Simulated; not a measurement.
# What PBE and CCSD(T) cost for K2I

K2I has 3 atoms, and is taken here with a charge of +1 and with spin multiplicity 1. A run at the CCSD(T)/def2-TZVPP level (116 basis functions) took 3.7 s, on 4 threads of an Arm Neoverse V1, building on an earlier run.

Neighbour distances: K–I 3.29 Å, K–K 4.08 Å. Single points, run with an electronic-structure code. Settings: core potential. Each run used 4 threads of an Arm Neoverse V1.
- PBE-D4 (def2-TZVP, 116 functions; no search from other starts; started from an earlier run): 1.1 s; energy −1497.04575 hartree, HOMO–LUMO gap 2.72 eV
- r²SCAN-D4 (def2-TZVP, 116 functions; no search from other starts; started from an earlier run): 2.4 s; energy −1497.54455 hartree, HOMO–LUMO gap 3.61 eV
- PBE0-D4 (def2-TZVP, 116 functions): 1.4 s; energy −1497.17227 hartree, HOMO–LUMO gap 4.31 eV
- CCSD(T) (def2-TZVPP, 116 functions; 14 frozen orbitals; no search from other starts; started from an earlier run): 3.7 s; energy −1495.76443 hartree, correlation energy −0.81991 hartree

No ratio to PBE-D4/def2-TZVP is drawn for r²SCAN-D4/def2-TZVP, PBE0-D4/def2-TZVP or CCSD(T)/def2-TZVPP, because of different settings or a start from an earlier run.

The CCSD(T)/def2-TZVPP run was launched with `dft run in.yaml --threads 4 --pin off --events-out ev --progress --plain --max-ram 3916MiB`.

Times are wall-clock times, each measured once on a shared host, where other jobs can slow it. The program was a development build of December 2026, and later builds may differ in speed. Unless noted, its times include a search for a lower state from other starts. Results belong to these settings; their convergence is not shown here.
